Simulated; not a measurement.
# How long does r²SCAN take for Si2NHF?

Si2NHF (SMILES [NH-][Si](F)=[Si]) has 5 atoms, and is taken here with a charge of −1 and with spin multiplicity 3, which need not be its ground state. A run at the r²SCAN-D4/def2-SVPD level (99 basis functions) needed 2.5 s, on 1 thread of an Intel Xeon 6975P-C (Granite Rapids). Every run below took under ten seconds.

Neighbour distances: Si–Si 2.18 Å, Si–F 1.79 Å, Si–N 1.65 Å, N–H 1.02 Å. Single points, computed with an electronic-structure code. Settings: unrestricted. Each one ran with 1 thread of an Intel Xeon 6975P-C (Granite Rapids).
- r²SCAN-D4 (def2-SVPD, 99 functions; no search from other starts): 2.5 s; energy −733.80306 hartree
- HF (STO-3G, 29 functions): 0.26 s; energy −723.27281 hartree

No ratio is drawn from the two times, since the runs differ in settings. ⟨S²⟩ of the unrestricted determinant reaches 2.39, against 2.00 for a pure spin state.

The r²SCAN-D4/def2-SVPD run was launched with `dft run input.yaml --threads 1 --pin off --max-ram 2610MiB --events-out events.jsonl --progress --plain --runs-dir runs`.

Times are wall-clock times, each measured once on a shared host, where other jobs can slow it. The program was a development build of December 2026, and later builds may differ in speed. Unless noted, its times include a search for a lower state from other starts. The results hold for the settings shown, and need not be converged.
